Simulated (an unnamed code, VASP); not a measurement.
# CaHg2S3 at 2 levels of theory: results, times and hardware

The system is a crystal of composition CaHg2S3. A relaxation of cell and atoms at the r²SCAN+rVV10 level (6 atoms, 6×6×6 k mesh) finished in 3.1 h in VASP, with 1 MPI rank on an Intel Xeon.

Starting cell: 6 atoms, space group Cmmm, edges of 6.314, 6.314 and 4.840 Å, angles of 90°, 90° and 131.3°, 24.15 Å³ per atom. Relaxation of cell and atoms, run with VASP 6.6.1. Settings: plane waves to 550 eV with PAW (Ca_sv, Hg, S); a 6×6×6 k mesh; no spin polarisation. r²SCAN+rVV10 took 3.1 h with 1 MPI rank on an Intel Xeon. Result: relaxed volume 26.60 Å³/atom, no gap.

The time of r²SCAN+rVV10 includes a first relaxation with PBE, which took 38 min.

Starting cell: 6 atoms, space group P1, edges of 6.333, 6.272 and 4.900 Å, angles of 90.8°, 90.9° and 130.6°, 24.62 Å³ per atom. Relaxation of cell and atoms, run with the unnamed code. Settings: plane waves to 420 eV with PAW; a 4×4×4 k mesh; no spin polarisation; PBEsol. Result: relaxed volume 25.10 Å³/atom, gap 0.50 eV.

Each step of the r²SCAN+rVV10 run was launched with `mpirun -np 1 vasp_std > vasp.out`.

Each time is the wall time of a single run on a shared host, where other jobs can slow it. Gaps are read on the k mesh, which can miss the band edges. The results hold for the settings shown, and need not be converged.
